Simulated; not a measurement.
The cost of calculations on CH3FOSSi

CH3FOSSi has 8 atoms, and is taken here with a charge of +1 and with spin multiplicity 2. A run at the ωB97/6-31G* level (84 basis functions) needed 20 s, on 2 threads of an Arm Neoverse V2.

Neighbour distances include: Si–S 2.06 Å, Si–F 1.58 Å, Si–O 1.62 Å, C–S 1.92 Å. Single point with forces, computed with an electronic-structure code. Settings: 6-31G* (84 functions); unrestricted. ωB97 took 20 s on 2 threads of an Arm Neoverse V2. Result: energy −902.32127 hartree.

Another geometry was used too. Neighbour distances include: Si–S 2.01 Å, Si–F 1.54 Å, Si–O 1.88 Å, C–S 2.05 Å. The geometry need not be a minimum. Single point with forces, run with an electronic-structure code. Settings: def2-TZVP (185 functions); restricted open-shell. RPBE-D4 took 26 s on 2 threads of an Arm Neoverse V2. Result: energy −902.34455 hartree.

The ωB97/6-31G* run was launched with:
    dft run in.yaml --threads 2 --pin off --events-out ev --progress --plain --max-ram 4352MiB

Each time is the wall time of a single run on a host shared with other jobs, which makes it rough. The program was a development build of December 2026, and later builds may differ in speed. Unless noted, its times include a search for a lower state from other starts. Results belong to these settings; their convergence is not shown here.
